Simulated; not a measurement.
How long does CCSD(T) take for CHBFSi?

CHBFSi has 5 atoms, and is taken here as neutral and with spin multiplicity 2. A run at the CCSD(T)/def2-TZVPP level (149 basis functions) finished in 44 s, on 2 threads of an Intel Xeon at 2.6 GHz. Every run below took under a minute.

Neighbour distances: Si–C 1.70 Å, B–F 1.33 Å, B–C 1.49 Å, B–H 1.20 Å. Single points, run with an electronic-structure code. Settings: def2-TZVPP (149 functions); unrestricted. Hardware for each run: 2 threads of an Intel Xeon at 2.6 GHz.

Method     Energy (hartree)  Correlation energy (hartree)  Wall time  Notes
PBE-D4     −452.56740        –                             3.8 s
r²SCAN-D4  −452.78936        –                             7.0 s
B3LYP-D4   −452.93209        –                             3.6 s
PBE0-D4    −452.59661        –                             5.5 s
ωB97M-V    −452.83395        –                             19 s
CCSD(T)    −452.14433        −0.61043                      44 s       8 frozen orbitals

No ratio to PBE-D4 is drawn for the higher levels, because of different settings or searches for a lower state.

The CCSD(T) run was launched with:
    dft run in.yaml --threads 2 --pin off --events-out ev --progress --plain --max-ram 4352MiB

Each time is the wall time of a single run on a shared host, where other jobs can slow it. The times of the program are those of a development build of December 2026. Unless noted, its times include a search for a lower state from other starts. The results hold for the settings shown, and need not be converged.
